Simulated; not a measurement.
# What PBE and r²SCAN cost for ZrH2

The system is a crystal of composition ZrH2. A relaxation of cell and atoms at the r²SCAN level (3 atoms, 18×18×18 k mesh) needed 76 s, on 1 thread of an Intel Xeon Platinum 8259CL (Cascade Lake). Every run below took under five minutes.

Starting cell: 3 atoms, space group I4/mmm, edges of 3.331 Å, angles of 116.1°, 116.1° and 97°, 9.15 Å³ per atom. Relaxations of cell and atoms, run with an electronic-structure code. Settings: an 18×18×18 k mesh; no spin polarisation.

| Method | Basis | Relaxed volume (Å³/atom) | Gap (eV) | Wall time | Hardware |
| --- | --- | --- | --- | --- | --- |
| PBE-D3(BJ) | PAW, 420 eV | 8.88 | none | 31 s | 1 thread, Intel Xeon Platinum 8488C (Sapphire Rapids) |
| r²SCAN | PAW, 500 eV | 9.16 | none | 76 s | 1 thread, Intel Xeon Platinum 8259CL (Cascade Lake) |

No cost ratio is given, since the runs differ in hardware and settings.

The r²SCAN run was launched with `dft run input.yaml --threads 1 --pin off --max-ram 2560MiB --backend cpu --events-out ev --progress --plain --runs-dir out`.

Each time is the wall time of a single run on a shared host, where other jobs can slow it. The program was a development build of December 2026, and later builds may differ in speed. The results hold for the settings shown, and need not be converged.
